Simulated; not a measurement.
C6H7FO: results and run times by method

C6H7FO (SMILES C=CC1(C(=O)F)CC1) has 15 atoms, and is taken here as neutral and with spin multiplicity 1. A run at the CCSD(T)/def2-SVP level (147 basis functions) finished in 21 s, on 4 threads of an Intel Xeon Platinum 8375C (Ice Lake).

Neighbour distances: C–F 1.36 Å, C–O 1.19 Å, C–C 1.34 to 1.54 Å, C–H 1.09 to 1.10 Å. Single points, run with an electronic-structure code. Each one ran with 4 threads of an Intel Xeon Platinum 8375C (Ice Lake).

Method   Basis                       Energy (hartree)  Correlation energy (hartree)  Wall time  Notes
MP2      def2-TZVPP (346 functions)  −407.15285        −1.44820                      6.9 s      8 frozen orbitals
CCSD(T)  def2-SVP (147 functions)    −406.49679        −1.25980                      21 s       8 frozen orbitals

No cost ratio is given, since the runs differ in settings.

Another geometry was used too. Neighbour distances: C–F 1.37 Å, C–O 1.18 Å, C–C 1.32 to 1.53 Å, C–H 1.08 Å. Single point, run with an electronic-structure code. Settings: def2-SVP (147 functions); no search from other starts. r²SCAN-D4 took 1.2 s on 4 threads of an Intel Xeon Platinum 8375C (Ice Lake). Result: energy −407.35992 hartree.

The CCSD(T)/def2-SVP run was launched with:
    dft run input.yaml --threads 4 --pin off --max-ram 7830MiB --events-out events.jsonl --progress --plain --runs-dir runs

Times are wall-clock times, each measured once on a shared host, where other jobs can slow it. The times of the program are those of a development build of December 2026. Unless noted, its times include a search for a lower state from other starts. The results hold for the settings shown, and need not be converged.
